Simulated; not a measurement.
# CHLiOZn at 2 levels of theory: results, times and hardware

CHLiOZn has 5 atoms, and is taken here as neutral and with spin multiplicity 1. A run at the r²SCAN-D4/def2-SVP level (73 basis functions) needed 3.9 s, on 1 thread of an Arm Neoverse N1. Every run below took under ten seconds.

Neighbour distances include: Zn–C 2.22 Å, Li–Zn 2.71 Å, C–O 1.15 Å, Li–O 1.92 Å. Single points, computed with an electronic-structure code. Hardware for each run: 1 thread of an Arm Neoverse N1.
- r²SCAN-D4 (def2-SVP, 73 functions; no search from other starts): 3.9 s; energy −1900.32480 hartree
- HF (STO-3G, 34 functions): 2.3 s; energy −1876.33696 hartree

No cost ratio is given, since the runs differ in settings.

The r²SCAN-D4/def2-SVP run was launched with `dft run input.yaml --threads 1 --pin off --max-ram 2610MiB --events-out events.jsonl --progress --plain --runs-dir runs`.

Times are wall-clock times, each measured once on a shared host, where other jobs can slow it. The times of the program are those of a development build of December 2026. Unless noted, its times include a search for a lower state from other starts. The results hold for the settings shown, and need not be converged.
